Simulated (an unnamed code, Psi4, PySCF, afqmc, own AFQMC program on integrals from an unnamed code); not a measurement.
The cost of calculations on SiH

SiH has 2 atoms, and is taken here as neutral and with spin multiplicity 4, which need not be its ground state. A run at the full CI/cc-pVTZ level (48 basis functions) took 74 s in the unnamed code, on 1 thread of an Arm Neoverse V1.

Neighbour distances: Si–H 1.50 Å. The geometry need not be a minimum. Single points, computed with the unnamed code.

Method          Basis                       Energy (hartree)  Correlation energy (hartree)  Wall time  Hardware                                            Notes
PBE             cc-pVTZ (48 functions)      −289.78103        –                             0.48 s     1 thread, Arm Neoverse V1                           unrestricted
B97M-V          cc-pVTZ (48 functions)      −289.85349        –                             2.4 s      1 thread, Arm Neoverse V1                           unrestricted
r²SCAN          cc-pVTZ (48 functions)      −289.90983        –                             1.4 s      1 thread, Arm Neoverse V1                           unrestricted
HF              cc-pVTZ (48 functions)      −289.40316        –                             0.15 s     1 thread, Arm Neoverse V1                           unrestricted
B3LYP           cc-pVTZ (48 functions)      −289.94781        –                             0.51 s     1 thread, Arm Neoverse V1                           unrestricted
PBE0            cc-pVTZ (48 functions)      −289.81052        –                             0.51 s     1 thread, Arm Neoverse V1                           unrestricted
ωB97M-V         cc-pVTZ (48 functions)      −289.89872        –                             2.3 s      1 thread, Arm Neoverse V1                           unrestricted
B2PLYP          cc-pVTZ (48 functions)      −289.80638        –                             0.63 s     1 thread, Arm Neoverse V1                           5 frozen orbitals; unrestricted
MP2             def2-TZVP (43 functions)    −289.55830        −0.16007                      0.60 s     1 thread, Arm Neoverse V1                           no frozen orbitals; unrestricted; also forces
RPA@PBE         cc-pVTZ (48 functions)      −289.55432        −0.16329                      0.60 s     1 thread, Arm Neoverse V1                           5 frozen orbitals; unrestricted
SC-NEVPT2(5,8)  def2-SVPD (32 functions)    −289.36403        –                             0.78 s     1 thread, Arm Neoverse V1                           frozen core; restricted open-shell; no search from other starts; also forces
CCSD(T)         cc-pVTZ (48 functions)      −289.48595        −0.08278                      0.60 s     1 thread, Arm Neoverse V1                           5 frozen orbitals; unrestricted
CCSD(T)         def2-QZVPP (100 functions)  −289.49338        −0.08654                      3.8 s      1 × NVIDIA H100 + 2 threads, AMD EPYC 7R13 (Zen 3)  5 frozen orbitals; unrestricted
CCSDT(Q)        cc-pVTZ (48 functions)      −289.48684        −0.08367                      8.0 s      1 thread, Arm Neoverse V1                           5 frozen orbitals; unrestricted
CCSDTQ          cc-pVTZ (48 functions)      −289.48684        −0.08367                      10 s       1 × NVIDIA H100 + 1 thread, AMD EPYC 7R13 (Zen 3)   5 frozen orbitals; unrestricted
full CI         cc-pVTZ (48 functions)      −289.48676        –                             74 s       1 thread, Arm Neoverse V1                           5 frozen orbitals; restricted open-shell

No ratio to PBE/cc-pVTZ is drawn for the higher levels, because of different hardware or settings or searches for a lower state. CCSDTQ/cc-pVTZ lies 0.89 millihartree below CCSD(T)/cc-pVTZ.

The geometry is the same as above. Single point, run with afqmc (an in-house AFQMC program). Settings: cc-pVTZ (48 functions); unrestricted; 5 correlated electrons; integrals made beforehand. AFQMC/HF (phaseless, with the HF trial state; statistical error 0.54 millihartree) result: energy −289.48672 hartree.

Another geometry was used too. Neighbour distances: Si–H 1.53 Å. Single points, computed with Psi4 1.11. Settings: def2-TZVPPD (65 functions); unrestricted.

Method     Energy (hartree)  Correlation energy (hartree)  Dipole (D)  Notes
PBE        −289.77818        –                             0.04        also forces
M06-L      −289.91584        –                             0.01        also forces
HF         −289.39776        –                             0.16
CAM-B3LYP  −289.92571        –                             0.03        also forces
B2PLYP     −289.80204        –                             –           5 frozen orbitals; density fitting for correlation
MP2        −289.45996        −0.06220                      –           5 frozen orbitals
MP3        −289.47315        −0.07539                      –           5 frozen orbitals
CCSD(T)    −289.48153        −0.08377                      –           5 frozen orbitals

MP2 gives 74 % of the correlation energy of CCSD(T). The T1 diagnostic reaches 0.049, so coupled cluster is less dependable here than usual.

The geometry is the same as just above. Single points, run with PySCF 2.14.0. Settings: def2-TZVPPD (65 functions); unrestricted.

Method   Energy (hartree)  Correlation energy (hartree)  Dipole (D)  Notes
PBE      −289.77818        –                             0.04
r²SCAN   −289.90544        –                             0.09
B3LYP    −289.94439        –                             0.01
B2PLYP   −289.80204        –                             –           5 frozen orbitals
CCSD(T)  −289.48153        −0.08377                      –           5 frozen orbitals

The full CI/cc-pVTZ run was launched with:
    dft run in.yaml --threads 1 --pin off --events-out ev --progress --plain --max-ram 2393MiB

Times are wall-clock times, each measured once on a host shared with other jobs, which makes it rough. Other jobs may have used the GPU too. The unnamed code was a development build of December 2026, and later builds may differ in speed. Unless noted, its times include a search for a lower state from other starts. Results belong to these settings; their convergence is not shown here.
